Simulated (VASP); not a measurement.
# The cost of calculations on HgCd4As3

The system is a crystal of composition HgCd4As3. A run at the HSE06 level (8 atoms, 3×3×1 k mesh) finished in 8.2 min in VASP, with 1 MPI rank on an AMD EPYC 7R13 (Zen 3). Every run below took under ten minutes.

Cell: 8 atoms, space group P4/mmm, edges of 4.325, 4.325 and 10.370 Å, angles of 90°, 24.25 Å³ per atom. Single points with forces and stress, run with VASP 6.6.1. Settings: no spin polarisation.
- PBE (plane waves to 500 eV with PAW (As, Cd, Hg); 8×8×4 mesh; also fields on a grid): 3.7 min with 1 MPI rank on an AMD EPYC (Zen 5); no gap, pressure 9.0 GPa, largest force 1.443 eV/Å
- HSE06 (plane waves to 520 eV with PAW (As, Cd, Hg); 3×3×1 mesh; PRECFOCK = Fast): 8.2 min with 1 MPI rank on an AMD EPYC 7R13 (Zen 3); no gap, pressure 8.2 GPa, largest force 1.171 eV/Å

No cost ratio is given, since the runs differ in hardware and settings. The forces show that the atoms are well away from equilibrium. The time of HSE06 includes a first step with PBE, which took 26 s.

Each step of the HSE06 run was launched with `mpirun -np 1 vasp_std > vasp.out`.

Times are wall-clock times, each measured once on a shared host, where other jobs can slow it. The 3×3×1 mesh is coarse, and a denser one would cost more. Results belong to these settings; their convergence is not shown here.
